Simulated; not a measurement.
# La4Bi3 at 3 levels of theory: results, times and hardware

The system is a slab of composition La4Bi3. A run at the r²SCAN level (7 atoms, 9×9×1 k mesh) took 75 s, on 2 threads of an Arm Neoverse V1.

Cell: 7 atoms, edges of 4.710, 4.710 and 26.537 Å, angles of 90°, 90° and 120°. Single points with forces and fields on a grid, computed with an electronic-structure code. Settings: a 9×9×1 k mesh; no spin polarisation. Each one ran with 2 threads of an Arm Neoverse V1.

| Method | Basis | Gap (eV) | Largest force (eV/Å) | Wall time | Notes |
| --- | --- | --- | --- | --- | --- |
| LDA | PAW, 420 eV | none | 0.906 | 34 s | also stress |
| PBE | PAW, 420 eV | none | 0.545 | 33 s |  |
| r²SCAN | PAW, 500 eV | none | 0.554 | 75 s | also stress |

No ratio to PBE is drawn for r²SCAN, since the runs differ in settings. The forces show that the atoms are well away from equilibrium.

The r²SCAN run was launched with `dft run input.yaml --threads 2 --pin off --max-ram 5632MiB --backend cpu --events-out ev --progress --plain --runs-dir out`.

Each time is the wall time of a single run on a shared host, where other jobs can slow it. The times of the program are those of a development build of December 2026. Results belong to these settings; their convergence is not shown here.
